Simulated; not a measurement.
# What HF and r²SCAN cost for C5H9Br

C5H9Br (SMILES C=C(Br)CCC) has 15 atoms, and is taken here as neutral and with spin multiplicity 1. A run at the r²SCAN-D4/def2-SVP level (147 basis functions) needed 2.2 s, on 4 threads of an Arm Neoverse V1. Every run below took under ten seconds.

Neighbour distances: C–Br 1.92 Å, C–C 1.32 to 1.53 Å, C–H 1.08 to 1.09 Å. Single points, run with an electronic-structure code. Hardware for each run: 4 threads of an Arm Neoverse V1.

| Method | Basis | Energy (hartree) | Wall time | Notes |
| --- | --- | --- | --- | --- |
| r²SCAN-D4 | def2-SVP (147 functions) | −2769.50185 | 2.2 s | no search from other starts |
| HF | STO-3G (52 functions) | −2736.91395 | 0.22 s |  |

No cost ratio is given, since the runs differ in settings.

The r²SCAN-D4/def2-SVP run was launched with `dft run input.yaml --threads 4 --pin off --max-ram 7830MiB --events-out events.jsonl --progress --plain --runs-dir runs`.

Each time is the wall time of a single run on a host shared with other jobs, which makes it rough. The program was a development build of December 2026, and later builds may differ in speed. Unless noted, its times include a search for a lower state from other starts. Results belong to these settings; their convergence is not shown here.
